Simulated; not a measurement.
# TiFe2O5 at 2 levels of theory: results, times and hardware

The system is a crystal of composition TiFe2O5. A run at the r²SCAN+U level (16 atoms, 5×5×4 k mesh) needed 13 s, on 6 threads of an AMD EPYC 9R45 (Zen 5).

Cell: 16 atoms, space group C2/c, edges of 5.644, 5.644 and 7.024 Å, angles of 108.6°, 108.6° and 53°, 10.43 Å³ per atom. Single points with forces and stress, run with an electronic-structure code.

| Method | Basis | k mesh | Gap (eV) | Pressure (GPa) | Largest force (eV/Å) | Wall time | Hardware | Notes |
| --- | --- | --- | --- | --- | --- | --- | --- | --- |
| PBE | PAW, 420 eV | 4×4×4 | 0.58 | 0.8 | 1.197 | 2.3 min | 4 threads, Intel Xeon at 2.5 GHz (Skylake/Cascade Lake) | spin-polarised; also populations |
| r²SCAN+U | PAW (an earlier set), 500 eV | 5×5×4 | none | −17.8 | 1.840 | 13 s | 6 threads, AMD EPYC 9R45 (Zen 5) | U = 3.1 eV on Fe; no spin polarisation; also fields on a grid |

No cost ratio is given, since the runs differ in hardware and settings. The forces show that the atoms are well away from equilibrium.

The r²SCAN+U run was launched with `dft run input.yaml --threads 6 --pin off --max-ram 14336MiB --backend cpu --events-out ev --progress --plain --runs-dir out`.

Each time is the wall time of a single run on a shared host, where other jobs can slow it. The times of the program are those of a development build of December 2026. With spin, its times can include a search for a lower state. Gaps are read on the k mesh, which can miss the band edges. The results hold for the settings shown, and need not be converged.
